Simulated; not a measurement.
# The cost of calculations on MgS2

MgS2 has 3 atoms, and is taken here with a charge of −1 and with spin multiplicity 4, which need not be its ground state. A run at the CCSD(T)/def2-TZVPPD level (137 basis functions) needed 15 s, on 4 threads of an Arm Neoverse V1, building on an earlier run. Every run below took under a minute.

Neighbour distances: Mg–S 2.36 Å. Single points, computed with an electronic-structure code. Settings: unrestricted; no search from other starts. Each run used 4 threads of an Arm Neoverse V1.

| Method | Basis | Energy (hartree) | Correlation energy (hartree) | Wall time | Notes |
| --- | --- | --- | --- | --- | --- |
| BLYP-D4 | def2-TZVPD (127 functions) | −996.54755 | – | 1.5 s | started from an earlier run |
| PBE-D4 | def2-TZVPD (127 functions) | −996.07419 | – | 1.6 s | started from an earlier run |
| r²SCAN-D4 | def2-TZVPD (127 functions) | −996.45403 | – | 3.4 s | started from an earlier run |
| HF | STO-3G (27 functions) | −983.17045 | – | 0.15 s |  |
| CAM-B3LYP-D4 | def2-TZVPD (127 functions) | −996.54229 | – | 4.6 s | started from an earlier run |
| LC-ωPBE | def2-TZVPD (127 functions) | −996.19908 | – | 7.5 s | started from an earlier run |
| r²SCAN0-D4 | def2-TZVPD (127 functions) | −996.43284 | – | 8.0 s | started from an earlier run |
| MP2 | def2-TZVPD (127 functions) | −995.23366 | −0.49659 | 2.9 s | 11 frozen orbitals; started from an earlier run |
| RPA@PBE | def2-TZVPD (127 functions) | −995.56475 | −0.88284 | 2.0 s | 11 frozen orbitals; started from an earlier run |
| CCSD(T) | def2-TZVPPD (137 functions) | −995.31201 | −0.57487 | 15 s | 11 frozen orbitals; started from an earlier run |

No ratio to PBE-D4/def2-TZVPD is drawn for the higher levels, because of different settings or a start from an earlier run. The highest filled level lies above zero in at least one run, where the extra charge is then held only by the finite basis. The T1 diagnostic reaches 0.048, so coupled cluster is less dependable here than usual.

The CCSD(T)/def2-TZVPPD run was launched with `dft run in.yaml --threads 4 --pin off --events-out ev --progress --plain --max-ram 3916MiB`.

Times are wall-clock times, each measured once on a host shared with other jobs, which makes it rough. The times of the program are those of a development build of December 2026. Results belong to these settings; their convergence is not shown here.
